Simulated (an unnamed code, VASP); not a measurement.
NaPF6 at 2 levels of theory: results, times and hardware

The system is a crystal of composition NaPF6. A relaxation of cell and atoms at the r²SCAN+rVV10 level (8 atoms, 6×6×6 k mesh) finished in 87 min in VASP, with 1 MPI rank on an Intel Xeon.

Starting cell: 8 atoms, space group R-3m, edges of 4.700 Å, angles of 101.3°, 12.11 Å³ per atom. Relaxation of cell and atoms, run with VASP 6.6.1. Settings: plane waves to 660 eV with PAW (F, Na_pv, P); a 6×6×6 k mesh; no spin polarisation. r²SCAN+rVV10 took 87 min with 1 MPI rank on an Intel Xeon. Result: relaxed volume 10.76 Å³/atom, gap 8.13 eV.

The time of r²SCAN+rVV10 includes a first relaxation with PBE, which took 9.0 min.

Starting cell: 8 atoms, space group P1, edges of 4.690, 4.637 and 4.733 Å, angles of 102.2°, 102.9° and 100.2°, 11.91 Å³ per atom. Relaxation of cell and atoms, computed with the unnamed code. Settings: plane waves to 420 eV with PAW; a 4×4×4 k mesh; no spin polarisation; PBEsol. Result: relaxed volume 14.27 Å³/atom, gap 7.29 eV.

Each step of the r²SCAN+rVV10 run was launched with:
    mpirun -np 1 vasp_std > vasp.out

Each time is the wall time of a single run on a shared host, where other jobs can slow it. The unnamed code was a development build of December 2026. Gaps are read on the k mesh, which can miss the band edges. Results belong to these settings; their convergence is not shown here.
